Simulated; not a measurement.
# Pd2Cu: results and run times by method

Pd2Cu has 3 atoms, and is taken here with a charge of −1 and with spin multiplicity 1. A run at the PBE0-D4/def2-TZVPD level (128 basis functions) finished in 3.4 s, on 2 threads of an Arm Neoverse V1.

Neighbour distances: Pd–Pd 2.52 Å, Pd–Cu 2.44 Å. Single points, run with an electronic-structure code. Settings: def2-TZVPD (128 functions); core potential. Each run used 2 threads of an Arm Neoverse V1.
- PBE-D4 (no search from other starts; started from an earlier run): 2.4 s; energy −1896.22426 hartree, HOMO–LUMO gap 0.44 eV
- r²SCAN-D4 (no search from other starts; started from an earlier run): 6.0 s; energy −1896.47689 hartree, HOMO–LUMO gap 0.61 eV
- PBE0-D4: 3.4 s; energy −1896.13084 hartree, HOMO–LUMO gap 2.05 eV

No ratio to PBE-D4 is drawn for r²SCAN-D4 or PBE0-D4, because of different settings or a start from an earlier run. The highest filled level lies above zero in at least one run, where the extra charge is then held only by the finite basis.

The PBE0-D4 run was launched with `dft run in.yaml --threads 2 --pin off --events-out ev --progress --plain --max-ram 4352MiB`.

Times are wall-clock times, each measured once on a shared host, where other jobs can slow it. The times of the program are those of a development build of December 2026. Unless noted, its times include a search for a lower state from other starts. Results belong to these settings; their convergence is not shown here.
